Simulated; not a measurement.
# The cost of calculations on Sr2HfZrO6

The system is a periodic cell of composition Sr2HfZrO6. A run at the HSE06 level (40 atoms, 1×1×1 k mesh) needed 81 s, on one NVIDIA H100 GPU and 2 threads of an AMD EPYC 7R13 (Zen 3). Every run below took under five minutes.

Cell: 40 atoms, space group P-1, edges of 8.157 Å, angles of 90°, 13.57 Å³ per atom. Single points with forces, populations and analysis of states, computed with an electronic-structure code. Settings: a 1×1×1 k mesh; no spin polarisation.

| Method | Basis | Gap (eV) | Largest force (eV/Å) | Wall time | Hardware |
| --- | --- | --- | --- | --- | --- |
| r²SCAN | PAW, 500 eV | 4.36 | 0.135 | 42 s | 2 threads, AMD EPYC 7R13 (Zen 3) |
| HSE06 | PAW, 420 eV | 5.42 | 0.157 | 81 s | 1 × NVIDIA H100 + 2 threads, AMD EPYC 7R13 (Zen 3) |

No cost ratio is given, since the runs differ in hardware and settings. A busy host probably lengthened the run of HSE06.

The HSE06 run was launched with `dft run in.yaml --threads 2 --pin off --max-ram 30400MiB --runs-dir r --events-out ev --progress --plain --backend cuda --devices 0, --max-vram 18GiB`.

Each time is the wall time of a single run on a shared host, where other jobs can slow it. Other jobs may have used the GPU too. The program was a development build of December 2026, and later builds may differ in speed. Gaps are read on the k mesh, which can miss the band edges. The 1×1×1 mesh is coarse, and a denser one would cost more. Results belong to these settings; their convergence is not shown here.
